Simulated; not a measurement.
# What PBE and CCSD(T) cost for Cs5

Cs5 has 5 atoms, and is taken here as neutral and with spin multiplicity 2. A run at the CCSD(T)/def2-SVP level (120 basis functions) needed 3.2 min, on 4 threads of an Arm Neoverse V1, building on an earlier run. Every run below took under five minutes.

Neighbour distances: Cs–Cs 5.06 to 5.73 Å. Single points, computed with an electronic-structure code. Settings: unrestricted; no search from other starts; core potential; started from an earlier run. Hardware for each run: 4 threads of an Arm Neoverse V1.

| Method | Basis | Energy (hartree) | Correlation energy (hartree) | Wall time | Notes |
| --- | --- | --- | --- | --- | --- |
| PBE | def2-TZVP (145 functions) | −100.79575 | – | 21 s |  |
| r²SCAN | def2-TZVP (145 functions) | −100.79560 | – | 54 s |  |
| HF | def2-TZVP (145 functions) | −99.27677 | – | 9.0 s |  |
| PBE0 | def2-TZVP (145 functions) | −100.75481 | – | 24 s |  |
| r²SCAN0 | def2-TZVP (145 functions) | −100.71165 | – | 55 s |  |
| PBE-QIDH | def2-TZVP (145 functions) | −100.44241 | – | 44 s | no frozen orbitals |
| MP2 | def2-TZVP (145 functions) | −99.82569 | −0.54889 | 9.5 s | no frozen orbitals |
| RPA@PBE | def2-TZVP (145 functions) | −100.13606 | −0.88966 | 15 s | no frozen orbitals |
| CCSD(T) | def2-SVP (120 functions) | −99.54736 | −0.27301 | 3.2 min | no frozen orbitals |

No ratio to PBE/def2-TZVP is drawn for the higher levels, because of different settings or a start from an earlier run. ⟨S²⟩ of the unrestricted determinant reaches 2.09, against 0.75 for a pure spin state. The T1 diagnostic reaches 0.063, so coupled cluster is less dependable here than usual.

The CCSD(T)/def2-SVP run was launched with `dft run in.yaml --threads 4 --pin off --events-out ev --progress --plain --max-ram 3916MiB`.

Each time is the wall time of a single run on a host shared with other jobs, which makes it rough. The program was a development build of December 2026, and later builds may differ in speed. Results belong to these settings; their convergence is not shown here.
